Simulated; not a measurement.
# How long does PBE0 take for GaBH2ClF?

GaBH2ClF (SMILES [BH2][Ga]([F])[Cl]) has 6 atoms, and is taken here as neutral and with spin multiplicity 1. A geometry optimisation at the PBE0-D4/def2-TZVP level (159 basis functions) took 67 s, on 1 thread of an Arm Neoverse V2. Every run below took under five minutes.

Neighbour distances at the start: Ga–Cl 2.17 Å, Ga–F 1.77 Å, Ga–B 2.08 Å, B–H 1.21 Å. Geometry optimisations, run with an electronic-structure code. Settings: def2-TZVP (159 functions).

| Method | Energy (hartree) | Dipole (D) | Wall time | Hardware |
| --- | --- | --- | --- | --- |
| HF | −2508.18067 | 3.32 | 44 s | 1 thread, Arm Neoverse V1 |
| PBE0-D4 | −2510.54473 | 3.17 | 67 s | 1 thread, Arm Neoverse V2 |

No ratio is drawn from the two times, since the runs differ in hardware.

The PBE0-D4 run was launched with `dft run input.yaml --threads 1 --pin off --max-ram 2560MiB --backend cpu --events-out ev --progress --plain --runs-dir out`.

Each time is the wall time of a single run on a shared host, where other jobs can slow it. The times of the program are those of a development build of December 2026. Unless noted, its times include a search for a lower state from other starts. The results hold for the settings shown, and need not be converged.
